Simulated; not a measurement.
# Timings for HfIr7: PBE and r²SCAN

The system is a crystal of composition HfIr7. A relaxation of cell and atoms at the r²SCAN level (8 atoms, 8×8×8 k mesh) needed 94 s, on 1 thread of an Intel Xeon 6975P-C (Granite Rapids).

Starting cell: 8 atoms, space group Fm-3m, edges of 5.549 Å, angles of 60°, 15.10 Å³ per atom. Relaxation of cell and atoms, computed with an electronic-structure code. Settings: plane waves to 500 eV with PAW; an 8×8×8 k mesh; no spin polarisation. r²SCAN took 94 s on 1 thread of an Intel Xeon 6975P-C (Granite Rapids). Result: relaxed volume 14.73 Å³/atom, no gap.

Starting cell: 8 atoms, space group Fm-3m, edges of 5.583 Å, angles of 60°, 15.38 Å³ per atom. Relaxation of cell and atoms, computed with an electronic-structure code. Settings: plane waves to 420 eV with PAW; an 8×8×8 k mesh; no spin polarisation. PBE took 46 s on 1 thread of an Intel Xeon 6975P-C (Granite Rapids). Result: relaxed volume 15.03 Å³/atom, no gap.

The r²SCAN run was launched with `dft run input.yaml --threads 1 --pin off --max-ram 2560MiB --backend cpu --events-out ev --progress --plain --runs-dir out`.

Each time is the wall time of a single run on a host shared with other jobs, which makes it rough. The times of the program are those of a development build of December 2026. Results belong to these settings; their convergence is not shown here.
